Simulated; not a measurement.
# The cost of calculations on CH4BNaO

CH4BNaO has 8 atoms, and is taken here as neutral and with spin multiplicity 1. A run at the r²SCAN-D4/def2-SVP level (77 basis functions) needed 1.5 s, on 2 threads of an Arm Neoverse V1. Every run below took under ten seconds.

Neighbour distances include: Na–O 1.90 Å, Na–C 2.59 Å, Na–B 2.30 Å, C–O 1.42 Å. Single points, run with an electronic-structure code. Each one ran with 2 threads of an Arm Neoverse V1.
- r²SCAN-D4 (def2-SVP, 77 functions; no search from other starts): 1.5 s; energy −302.59883 hartree
- HF (STO-3G, 28 functions): 0.12 s; energy −297.84906 hartree

No ratio is drawn from the two times, since the runs differ in settings.

The r²SCAN-D4/def2-SVP run was launched with `dft run input.yaml --threads 2 --pin off --max-ram 4350MiB --events-out events.jsonl --progress --plain --runs-dir runs`.

Each time is the wall time of a single run on a shared host, where other jobs can slow it. The times of the program are those of a development build of December 2026. Unless noted, its times include a search for a lower state from other starts. Results belong to these settings; their convergence is not shown here.
